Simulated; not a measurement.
# How long does CCSD(T) take for C6H14O3?

C6H14O3 (SMILES COCCOCCOC) has 23 atoms, and is taken here as neutral and with spin multiplicity 1. A run at the CCSD(T)/def2-TZVPP level (475 basis functions) finished in 57 s, on one NVIDIA H100 GPU and 5 threads of an AMD EPYC 7R13 (Zen 3). Every run below took under a minute.

Neighbour distances: C–O 1.40 Å, C–C 1.52 Å, C–H 1.09 to 1.10 Å. Single points, computed with an electronic-structure code. Each one ran with one NVIDIA H100 GPU and 5 threads of an AMD EPYC 7R13 (Zen 3).

| Method | Basis | Energy (hartree) | Correlation energy (hartree) | HOMO–LUMO gap (eV) | Dipole (D) | Wall time | Notes |
| --- | --- | --- | --- | --- | --- | --- | --- |
| LDA | def2-TZVPP (475 functions) | −459.02805 | – | 5.83 | – | 3.4 s |  |
| BLYP-D4 | def2-TZVPP (475 functions) | −462.72844 | – | 5.91 | – | 5.5 s |  |
| B97M-V | def2-TZVPP (475 functions) | −462.80288 | – | 6.58 | – | 7.0 s |  |
| r²SCAN-D4 | def2-TZVPP (475 functions) | −462.61144 | – | 6.86 | 1.47 | 6.0 s | also forces |
| HSE06-D4 | def2-TZVPP (475 functions) | −462.32432 | – | 7.55 | – | 6.0 s |  |
| PBE0-D4 | def2-TZVPP (475 functions) | −462.35014 | – | 8.33 | – | 5.5 s |  |
| ωB97X-V | def2-TZVPP (475 functions) | −462.73115 | – | 12.66 | – | 7.0 s |  |
| PBE-QIDH | def2-TZVPP (475 functions) | −462.27379 | – | – | – | 8.5 s | 9 frozen orbitals |
| MP2 | def2-QZVPP (933 functions) | −461.96849 | −1.86948 | – | – | 8.5 s | 9 frozen orbitals |
| RPA@PBE | def2-TZVPP (475 functions) | −462.80476 | −2.82744 | – | – | 5.5 s | 9 frozen orbitals |
| CCSD(T) | def2-TZVPP (475 functions) | −461.96445 | −1.88712 | – | – | 57 s | 9 frozen orbitals |

No ratio to LDA/def2-TZVPP is drawn for the higher levels, because of different settings or a GPU on a shared host.

The CCSD(T)/def2-TZVPP run was launched with `dft run in.yaml --threads 5 --pin off --events-out ev --progress --plain --max-ram 66560MiB --backend cuda --devices 0, --max-vram 37GiB`.

Times are wall-clock times, each measured once on a host shared with other jobs, which makes it rough. Other jobs may have used the GPU too. The program was a development build of December 2026, and later builds may differ in speed. Unless noted, its times include a search for a lower state from other starts. Results belong to these settings; their convergence is not shown here.
